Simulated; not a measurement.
# CH2NSi at 6 levels of theory: results, times and hardware

CH2NSi has 5 atoms, and is taken here with a charge of −1 and with spin multiplicity 1. A run at the CCSD(T)/def2-TZVPPD level (156 basis functions) finished in 16 s, on 2 threads of an Arm Neoverse V2.

Neighbour distances: Si–N 1.69 Å, C–N 1.24 Å, Si–H 1.55 Å, C–H 1.12 Å. Single points, run with an electronic-structure code. Settings: def2-TZVPPD (156 functions). Hardware for each run: 2 threads of an Arm Neoverse V2.

| Method | Energy (hartree) | Correlation energy (hartree) | HOMO–LUMO gap (eV) | Wall time | Notes |
| --- | --- | --- | --- | --- | --- |
| PBE-D4 | −383.29103 | – | – | 1.2 s |  |
| r²SCAN-D4 | −383.46234 | – | – | 2.8 s |  |
| B3LYP-D4 | −383.57510 | – | – | 1.9 s |  |
| PBE0-D4 | −383.30578 | – | 3.50 | 1.6 s |  |
| ωB97M-V | −383.48219 | – | – | 6.0 s |  |
| CCSD(T) | −382.90050 | −0.53857 | – | 16 s | 7 frozen orbitals |

With matching settings and hardware, r²SCAN-D4 took about 2.2 times as long as PBE-D4, ωB97M-V about 4.8 times and CCSD(T) about 12 times. The highest filled level lies above zero in at least one run, where the extra charge is then held only by the finite basis.

The CCSD(T) run was launched with `dft run in.yaml --threads 2 --pin off --events-out ev --progress --plain --max-ram 4352MiB`.

Each time is the wall time of a single run on a shared host, where other jobs can slow it. The times of the program are those of a development build of December 2026. Unless noted, its times include a search for a lower state from other starts. The results hold for the settings shown, and need not be converged.
